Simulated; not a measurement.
# The cost of calculations on Nb5

Nb5 has 5 atoms, and is taken here with a charge of −1 and with spin multiplicity 5, which need not be its ground state. A run at the MP2/def2-TZVPD level (200 basis functions) took 36 s, on 4 threads of an Arm Neoverse V2, building on an earlier run. Every run below took under five minutes.

Neighbour distances: Nb–Nb 2.46 to 3.70 Å. Single points, computed with an electronic-structure code. Settings: def2-TZVPD (200 functions); unrestricted; no search from other starts; core potential; started from an earlier run. Each run used 4 threads of an Arm Neoverse V2.
- PBE-D4: 11 s; energy −284.97893 hartree
- r²SCAN-D4: 66 s; energy −284.94374 hartree
- HF: 20 s; energy −281.53268 hartree
- PBE0-D4: 36 s; energy −284.70809 hartree
- MP2 (no frozen orbitals): 36 s; energy −283.41953 hartree, correlation energy −1.88682 hartree

No ratio to PBE-D4 is drawn for r²SCAN-D4, PBE0-D4 or MP2, because of a start from an earlier run. The highest filled level lies above zero in at least one run, where the extra charge is then held only by the finite basis. ⟨S²⟩ of the unrestricted determinant reaches 11.19, against 6.00 for a pure spin state.

The MP2 run was launched with `dft run in.yaml --threads 4 --pin off --events-out ev --progress --plain --max-ram 4787MiB`.

Each time is the wall time of a single run on a host shared with other jobs, which makes it rough. The times of the program are those of a development build of December 2026. The results hold for the settings shown, and need not be converged.
